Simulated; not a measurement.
# In4Sb3As at 3 levels of theory: results, times and hardware

The system is a crystal of composition In4Sb3As. A run at the HSE06 level (8 atoms, 4×4×4 k mesh) needed 5.8 min, on 4 threads of an Intel Xeon Platinum 8488C (Sapphire Rapids). Every run below took under ten minutes.

Cell: 8 atoms, space group I-42m, edges of 7.889 Å, angles of 131.8°, 131.8° and 70.6°, 33.45 Å³ per atom. Single points with forces, stress and bands on a path, computed with an electronic-structure code. Settings: no spin polarisation. Hardware for each run: 4 threads of an Intel Xeon Platinum 8488C (Sapphire Rapids).

| Method | Basis | k mesh | Gap (eV) | Pressure (GPa) | Largest force (eV/Å) | Wall time |
| --- | --- | --- | --- | --- | --- | --- |
| PBE | PAW, 420 eV | 6×6×6 | none | 1.5 | 0.008 | 22 s |
| r²SCAN | PAW, 500 eV | 6×6×6 | none | 0.0 | 0.000 | 21 s |
| HSE06 | PAW, 420 eV | 4×4×4 | 0.21 | −0.2 | 0.027 | 5.8 min |

No ratio to PBE is drawn for r²SCAN or HSE06, since the runs differ in settings.

Starting cell: 8 atoms, space group I-42m, edges of 7.983 Å, angles of 131.7°, 131.7° and 70.6°, 34.69 Å³ per atom. Relaxation of cell and atoms, computed with an electronic-structure code. Settings: plane waves to 500 eV with PAW; a 6×6×6 k mesh; no spin polarisation. r²SCAN took 90 s on 4 threads of an Intel Xeon Platinum 8488C (Sapphire Rapids). Result: relaxed volume 33.45 Å³/atom, no gap.

The HSE06 run was launched with `dft run input.yaml --threads 4 --pin off --max-ram 6451MiB --backend cpu --events-out ev --progress --plain --runs-dir out`.

Each time is the wall time of a single run on a host shared with other jobs, which makes it rough. The times of the program are those of a development build of December 2026. Gaps are read on the k mesh, which can miss the band edges. Results belong to these settings; their convergence is not shown here.
